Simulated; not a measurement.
# The cost of calculations on Zn6O5

Zn6O5 has 11 atoms, and is taken here as neutral and with spin multiplicity 3, which need not be its ground state. A run at the PBE0-D4/def2-SVP level (256 basis functions) took 37 s, on 4 threads of an Intel Xeon 6975P-C (Granite Rapids). Every run below took under a minute.

Neighbour distances: Zn–Zn 2.31 to 3.05 Å, Zn–O 1.76 to 1.78 Å. Single points, computed with an electronic-structure code. Settings: def2-SVP (256 functions); unrestricted; no search from other starts. Each one ran with 4 threads of an Intel Xeon 6975P-C (Granite Rapids).
- PBE-D4 (started from an earlier run): 6.5 s; energy −11048.72889 hartree
- r²SCAN-D4 (started from an earlier run): 22 s; energy −11050.47861 hartree
- PBE0-D4: 37 s; energy −11048.81667 hartree

No ratio to PBE-D4 is drawn for r²SCAN-D4 or PBE0-D4, because of different settings or a start from an earlier run.

The PBE0-D4 run was launched with `dft run in.yaml --threads 4 --pin off --events-out ev --progress --plain --max-ram 6963MiB`.

Times are wall-clock times, each measured once on a shared host, where other jobs can slow it. The program was a development build of December 2026, and later builds may differ in speed. Results belong to these settings; their convergence is not shown here.
